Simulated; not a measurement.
# The cost of calculations on CFGa

CFGa has 3 atoms, and is taken here as neutral and with spin multiplicity 1. A run at the CCSDT(Q)/cc-pVTZ level (103 basis functions) took 21 s, on one NVIDIA H100 GPU and 2 threads of an AMD EPYC 7R13 (Zen 3). Every run below took under a minute.

Neighbour distances: Ga–F 1.74 Å, Ga–C 1.92 Å. Single points, run with an electronic-structure code.

| Method | Basis | Energy (hartree) | Correlation energy (hartree) | Wall time | Hardware | Notes |
| --- | --- | --- | --- | --- | --- | --- |
| PBE | cc-pVTZ (103 functions) | −2062.29524 | – | 16 s | 1 thread, AMD EPYC 7R13 (Zen 3) | unrestricted |
| r²SCAN | cc-pVTZ (103 functions) | −2062.65717 | – | 17 s | 1 thread, AMD EPYC 7R13 (Zen 3) | unrestricted |
| HF | cc-pVTZ (103 functions) | −2060.49959 | – | 12 s | 1 thread, AMD EPYC 7R13 (Zen 3) | unrestricted |
| B3LYP | cc-pVTZ (103 functions) | −2062.77763 | – | 17 s | 1 thread, AMD EPYC 7R13 (Zen 3) | unrestricted |
| PBE0 | cc-pVTZ (103 functions) | −2062.32721 | – | 17 s | 1 thread, AMD EPYC 7R13 (Zen 3) | unrestricted |
| ωB97M-V | cc-pVTZ (103 functions) | −2062.57570 | – | 41 s | 1 thread, AMD EPYC 7R13 (Zen 3) | unrestricted |
| B2PLYP | cc-pVTZ (103 functions) | −2062.22832 | – | 16 s | 1 thread, AMD EPYC 7R13 (Zen 3) | 16 frozen orbitals; unrestricted |
| RPA@PBE | cc-pVTZ (103 functions) | −2061.14659 | −0.70021 | 22 s | 1 thread, AMD EPYC 7R13 (Zen 3) | 16 frozen orbitals; unrestricted |
| CCSD(T) | cc-pVTZ (103 functions) | −2060.93337 | −0.48320 | 8.0 s | 1 thread, AMD EPYC 7R13 (Zen 3) | 16 frozen orbitals |
| CCSD(T) | def2-QZVPP (203 functions) | −2060.98284 | −0.51581 | 44 s | 1 thread, Intel Xeon 6975P-C (Granite Rapids) | 16 frozen orbitals |
| CCSDT(Q) | cc-pVTZ (103 functions) | −2060.94229 | −0.49212 | 21 s | 1 × NVIDIA H100 + 2 threads, AMD EPYC 7R13 (Zen 3) | 16 frozen orbitals |

No ratio to PBE/cc-pVTZ is drawn for the higher levels, because of different hardware or settings or searches for a lower state. ⟨S²⟩ of the unrestricted determinant reaches 1.01, against 0.00 for a pure spin state. CCSDT(Q)/cc-pVTZ lies 8.92 millihartree below CCSD(T)/cc-pVTZ.

The CCSDT(Q)/cc-pVTZ run was launched with `dft run in.yaml --threads 2 --pin off --events-out ev --progress --plain --max-ram 24576MiB --backend cuda --devices 0, --max-vram 18GiB`.

Each time is the wall time of a single run on a shared host, where other jobs can slow it. Other jobs may have used the GPU too. The program was a development build of December 2026, and later builds may differ in speed. Unless noted, its times include a search for a lower state from other starts. The results hold for the settings shown, and need not be converged.
